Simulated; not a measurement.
# B8Cl2 at 8 levels of theory: results, times and hardware

B8Cl2 has 10 atoms, and is taken here as neutral and with spin multiplicity 1. A run at the CCSD(T)/def2-SVP level (148 basis functions) finished in 32 s, on 4 threads of an Arm Neoverse V1, building on an earlier run. Every run below took under a minute.

Neighbour distances: B–Cl 1.75 Å, B–B 1.57 to 1.87 Å. Single points, run with an electronic-structure code. Settings: no search from other starts. Each one ran with 4 threads of an Arm Neoverse V1.

| Method | Basis | Energy (hartree) | Correlation energy (hartree) | HOMO–LUMO gap (eV) | Dipole (D) | Wall time | Notes |
| --- | --- | --- | --- | --- | --- | --- | --- |
| PBE-D4 | def2-TZVP (322 functions) | −1118.51883 | – | 2.00 | 1.40 | 7.0 s | started from an earlier run; also forces |
| r²SCAN-D4 | def2-TZVP (322 functions) | −1119.00117 | – | 2.29 | – | 10 s | started from an earlier run |
| HF | STO-3G (58 functions) | −1103.87322 | – | 10.49 | – | 0.30 s |  |
| LC-ωPBE | def2-TZVP (322 functions) | −1118.69510 | – | 8.32 | – | 8.0 s | started from an earlier run |
| PBE0-D4 | def2-TZVP (322 functions) | −1118.61531 | – | 3.83 | – | 10 s | started from an earlier run |
| ωB97M-V | def2-TZVP (322 functions) | −1119.04643 | – | 7.76 | – | 28 s | started from an earlier run |
| MP2 | def2-TZVP (322 functions) | −1117.52095 | −1.17070 | – | – | 12 s | 18 frozen orbitals; started from an earlier run |
| CCSD(T) | def2-SVP (148 functions) | −1116.87846 | −1.04304 | – | – | 32 s | 18 frozen orbitals; started from an earlier run |

No ratio to PBE-D4/def2-TZVP is drawn for the higher levels, since the runs differ in settings.

The CCSD(T)/def2-SVP run was launched with `dft run in.yaml --threads 4 --pin off --events-out ev --progress --plain --max-ram 4787MiB`.

Each time is the wall time of a single run on a shared host, where other jobs can slow it. The program was a development build of December 2026, and later builds may differ in speed. The results hold for the settings shown, and need not be converged.
